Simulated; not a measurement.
# The cost of calculations on CH3ClMoOS

CH3ClMoOS has 8 atoms, and is taken here with a charge of −1 and with spin multiplicity 2. A run at the PBE0/def2-TZVPD level (236 basis functions) needed 16 s, on 2 threads of an Arm Neoverse V2. Every run below took under a minute.

Neighbour distances include: Mo–Cl 2.26 Å, Mo–S 2.10 Å, Mo–O 1.66 Å, Mo–C 2.08 Å. Single point, run with an electronic-structure code. Settings: def2-TZVPD (236 functions); unrestricted; no search from other starts; core potential. PBE0 took 16 s on 2 threads of an Arm Neoverse V2. Result: energy −1041.59811 hartree.

Another geometry was used too. Neighbour distances include: Mo–Cl 2.25 Å, Mo–S 2.10 Å, Mo–O 1.66 Å, Mo–C 2.09 Å. Single point with forces, run with an electronic-structure code. Settings: STO-3G (58 functions); unrestricted. BLYP-D3(BJ) took 1.1 s on 4 threads of an Intel Xeon 6975P-C (Granite Rapids). Result: energy −4900.30744 hartree.

The PBE0/def2-TZVPD run was launched with `dft run input.yaml --threads 2 --pin off --max-ram 5220MiB --events-out events.jsonl --progress --plain --runs-dir runs`.

Each time is the wall time of a single run on a shared host, where other jobs can slow it. The times of the program are those of a development build of December 2026. Unless noted, its times include a search for a lower state from other starts. Results belong to these settings; their convergence is not shown here.
